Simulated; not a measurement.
GaBSiH4SClF at 2 levels of theory: results, times and hardware

GaBSiH4SClF has 10 atoms, and is taken here with a charge of +1 and with spin multiplicity 2. A run at the B3LYP5/x2c-TZVPPall level (292 basis functions) finished in 11 s, on 4 threads of an Intel Xeon 6975P-C (Granite Rapids). Every run below took under a minute.

Neighbour distances include: Ga–Si 2.42 Å, Si–S 2.15 Å, B–Cl 1.80 Å, B–Si 2.02 Å. Single point, computed with an electronic-structure code. Settings: def2-SVP (134 functions); unrestricted. HF took 5.5 s on 4 threads of an Intel Xeon 6975P-C (Granite Rapids). Result: energy −3194.74978 hartree.

Another geometry was used too. Neighbour distances include: Ga–Si 2.54 Å, Si–S 2.25 Å, B–Cl 1.89 Å, B–Si 2.12 Å. The geometry need not be a minimum. Single point with forces, run with an electronic-structure code. Settings: x2c-TZVPPall (292 functions); unrestricted. B3LYP5 took 11 s on 4 threads of an Intel Xeon 6975P-C (Granite Rapids). Result: energy −3221.67094 hartree.

The B3LYP5/x2c-TZVPPall run was launched with:
    dft run in.yaml --threads 4 --pin off --events-out ev --progress --plain --max-ram 10444MiB

Each time is the wall time of a single run on a host shared with other jobs, which makes it rough. The program was a development build of December 2026, and later builds may differ in speed. Unless noted, its times include a search for a lower state from other starts. Results belong to these settings; their convergence is not shown here.
